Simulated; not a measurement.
# What BLYP and CCSD(T) cost for C7H12O2

C7H12O2 (SMILES CCC(=O)C=C(O)CC) has 21 atoms, and is taken here as neutral and with spin multiplicity 1. A run at the CCSD(T)/def2-TZVPP level (447 basis functions) took 49 s, on one NVIDIA H100 GPU and 4 threads of an AMD EPYC 7R13 (Zen 3).

Neighbour distances: C–O 1.24 to 1.31 Å, C–C 1.37 to 1.53 Å, O–H 1.01 Å, C–H 1.08 to 1.10 Å. Single points, run with an electronic-structure code. Each run used one NVIDIA H100 GPU and 4 threads of an AMD EPYC 7R13 (Zen 3).

| Method | Basis | Energy (hartree) | Correlation energy (hartree) | HOMO–LUMO gap (eV) | Dipole (D) | Wall time | Notes |
| --- | --- | --- | --- | --- | --- | --- | --- |
| BLYP-D4 | def2-TZVPP (447 functions) | −424.47000 | – | 3.76 | – | 4.7 s |  |
| revPBE-D4 | def2-TZVPP (447 functions) | −424.52513 | – | 3.78 | – | 3.1 s |  |
| B97M-V | def2-TZVPP (447 functions) | −424.56637 | – | 4.25 | – | 5.5 s |  |
| r²SCAN-D4 | def2-TZVPP (447 functions) | −424.36566 | – | 4.13 | 2.81 | 6.0 s | also forces |
| HSE06-D4 | def2-TZVPP (447 functions) | −424.09460 | – | 5.03 | – | 4.0 s |  |
| LC-ωPBE | def2-TZVPP (447 functions) | −424.32903 | – | 10.60 | – | 5.5 s |  |
| PBE0-D4 | def2-TZVPP (447 functions) | −424.11887 | – | 5.80 | – | 4.0 s |  |
| B2PLYP | def2-TZVPP (447 functions) | −424.24488 | – | – | – | 5.5 s | 9 frozen orbitals |
| MP2 | def2-QZVPP (873 functions) | −423.73425 | −1.75409 | – | – | 10 s | 9 frozen orbitals |
| RPA@PBE | def2-TZVPP (447 functions) | −424.50677 | −2.64495 | – | – | 6.5 s | 9 frozen orbitals |
| CCSD(T) | def2-TZVPP (447 functions) | −423.73355 | −1.77228 | – | – | 49 s | 9 frozen orbitals |

No ratio to BLYP-D4/def2-TZVPP is drawn for the higher levels, because of different settings or a GPU on a shared host.

The CCSD(T)/def2-TZVPP run was launched with `dft run in.yaml --threads 4 --pin off --events-out ev --progress --plain --max-ram 66560MiB --backend cuda --devices 0, --max-vram 37GiB`.

Times are wall-clock times, each measured once on a shared host, where other jobs can slow it. Other jobs may have used the GPU too. The times of the program are those of a development build of December 2026. Unless noted, its times include a search for a lower state from other starts. The results hold for the settings shown, and need not be converged.
